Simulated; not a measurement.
# CH3AlFIO: results and run times by method

CH3AlFIO has 8 atoms, and is taken here with a charge of +1 and with spin multiplicity 2. A run at the ωB97/def2-TZVPD level (246 basis functions) finished in 25 s, on 4 threads of an Arm Neoverse V1.

Neighbour distances include: Al–I 2.57 Å, Al–C 2.08 Å, C–F 1.31 Å, C–O 1.28 Å. Single point with forces, run with an electronic-structure code. Settings: def2-mTZVP (129 functions); unrestricted; core potential. ωB97X-V took 31 s on 4 threads of an Arm Neoverse V1. Result: energy −754.65095 hartree.

Another geometry was used too. Neighbour distances include: Al–I 2.65 Å, Al–C 2.15 Å, C–F 1.23 Å, C–O 1.26 Å. The geometry need not be a minimum. Single point with forces, computed with an electronic-structure code. Settings: def2-TZVPD (246 functions); restricted open-shell; no search from other starts; core potential. ωB97 took 25 s on 4 threads of an Arm Neoverse V1. Result: energy −754.85765 hartree.

The ωB97/def2-TZVPD run was launched with `dft run in.yaml --threads 4 --pin off --events-out ev --progress --plain --max-ram 10444MiB`.

Each time is the wall time of a single run on a host shared with other jobs, which makes it rough. The times of the program are those of a development build of December 2026. Unless noted, its times include a search for a lower state from other starts. The results hold for the settings shown, and need not be converged.
